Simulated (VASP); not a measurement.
# The cost of calculations on CeCr2Si2C

The system is a crystal of composition CeCr2Si2C. A relaxation of cell and atoms at the r²SCAN+rVV10 level (6 atoms, 7×7×5 k mesh) took 26 min in VASP, with 1 MPI rank on an Intel Xeon 6975P-C (Granite Rapids).

Starting cell: 6 atoms, space group P4/mmm, edges of 4.014, 4.014 and 5.287 Å, angles of 90°, 14.20 Å³ per atom. Relaxation of cell and atoms, run with VASP 6.6.1. Further output: populations. Settings: plane waves to 600 eV with PAW (C, Ce, Cr_pv, Si); a 7×7×5 k mesh; spin-polarised. r²SCAN+rVV10 took 26 min with 1 MPI rank on an Intel Xeon 6975P-C (Granite Rapids). Result: relaxed volume 14.03 Å³/atom, no gap, net moment 2.90 μB.

Another cell: 6 atoms, space group P4/mmm, edges of 3.939, 3.939 and 5.212 Å, angles of 90°, 13.48 Å³ per atom. Single point with forces and stress, run with VASP 6.6.1. Settings: plane waves to 600 eV with PAW (C, Ce, Cr_pv, Si); a 5×5×4 k mesh; no spin polarisation. revPBE-D4 took 73 s with 1 MPI rank on an Intel Xeon Platinum 8375C (Ice Lake). Result: no gap, pressure −0.1 GPa, largest force 0.008 eV/Å.

The r²SCAN+rVV10 run was launched with `mpirun -np 1 vasp_std > vasp.out`.

Times are wall-clock times, each measured once on a shared host, where other jobs can slow it. Some runs may not have reached the lowest state. Results belong to these settings; their convergence is not shown here.
